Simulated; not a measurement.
# BaTe3 at 4 levels of theory: results, times and hardware

The system is a crystal of composition BaTe3. A run at the HSE06 level (8 atoms, 2×2×4 k mesh) finished in 4.2 min, on 4 threads of an Arm Neoverse V1.

Cell: 8 atoms, space group P-42_1m, edges of 8.043, 8.043 and 4.477 Å, angles of 90°, 36.20 Å³ per atom. Single points with forces, stress and bands on a path, computed with an electronic-structure code. Settings: no spin polarisation. Each run used 4 threads of an Arm Neoverse V1.

| Method | Basis | k mesh | Gap (eV) | Pressure (GPa) | Largest force (eV/Å) | Wall time | Notes |
| --- | --- | --- | --- | --- | --- | --- | --- |
| PBE | PAW, 420 eV | 4×4×6 | 0.89 | 0.2 | 0.250 | 47 s |  |
| r²SCAN | PAW, 500 eV | 4×4×6 | 1.15 | 0.0 | 0.000 | 40 s |  |
| HSE06 | PAW, 420 eV | 2×2×4 | 1.56 | −0.6 | 0.192 | 4.2 min | also fields on a grid |
| PBE0 | PAW, 420 eV | 2×2×4 | 2.22 | −0.7 | 0.242 | 3.8 min |  |

No ratio to PBE is drawn for r²SCAN, HSE06 or PBE0, since the runs differ in settings.

Starting cell: 8 atoms, space group P-42_1m, edges of 8.077, 8.077 and 4.486 Å, angles of 90°, 36.58 Å³ per atom. Relaxations of cell and atoms, run with an electronic-structure code. Settings: a 4×4×6 k mesh; no spin polarisation. Hardware for each run: 1 thread of an Arm Neoverse V1.

| Method | Basis | Relaxed volume (Å³/atom) | Gap (eV) | Wall time |
| --- | --- | --- | --- | --- |
| PBE | PAW, 420 eV | 35.71 | 0.89 | 6.4 min |
| r²SCAN | PAW, 500 eV | 36.12 | 1.14 | 5.7 min |

No ratio is drawn from the two times, since the runs differ in settings.

The HSE06 run was launched with `dft run input.yaml --threads 4 --pin off --max-ram 5529MiB --backend cpu --events-out ev --progress --plain --runs-dir out`.

Each time is the wall time of a single run on a shared host, where other jobs can slow it. The times of the program are those of a development build of December 2026. Gaps are read on the k mesh, which can miss the band edges. The results hold for the settings shown, and need not be converged.
